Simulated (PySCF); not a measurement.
# C6H11P at 3 levels of theory: results, times and hardware

C6H11P (SMILES CCC1=CP1CC) has 18 atoms, and is taken here as neutral and with spin multiplicity 1. An NMR calculation at the PBE0/pcSseg-1 level (181 basis functions) took 25 s in PySCF, on 1 thread of an Intel Xeon Platinum 8488C (Sapphire Rapids). Every run below took under a minute.

Neighbour distances: C–P 1.84 to 1.89 Å, C–C 1.31 to 1.53 Å, C–H 1.07 to 1.09 Å. NMR calculations, run with PySCF 2.14.0 (with in-house routines). Settings: pcSseg-1 (181 functions); density fitting. Hardware for each run: 1 thread of an Intel Xeon Platinum 8488C (Sapphire Rapids).
- PBE0 (also field gradients): 25 s; mean C shielding 129.4 ppm, mean H shielding 29.79 ppm, HOMO–LUMO gap 6.42 eV
- WP04 (also fields on a grid): 28 s; mean C shielding 116.4 ppm, mean H shielding 30.13 ppm, HOMO–LUMO gap 5.56 eV
- ωB97X: 30 s; mean C shielding 132.2 ppm, mean H shielding 29.91 ppm, HOMO–LUMO gap 10.93 eV

No ratio to PBE0 is drawn for WP04 or ωB97X, since the runs differ in settings.

Each time is the wall time of a single run on a host shared with other jobs, which makes it rough. Results belong to these settings; their convergence is not shown here.
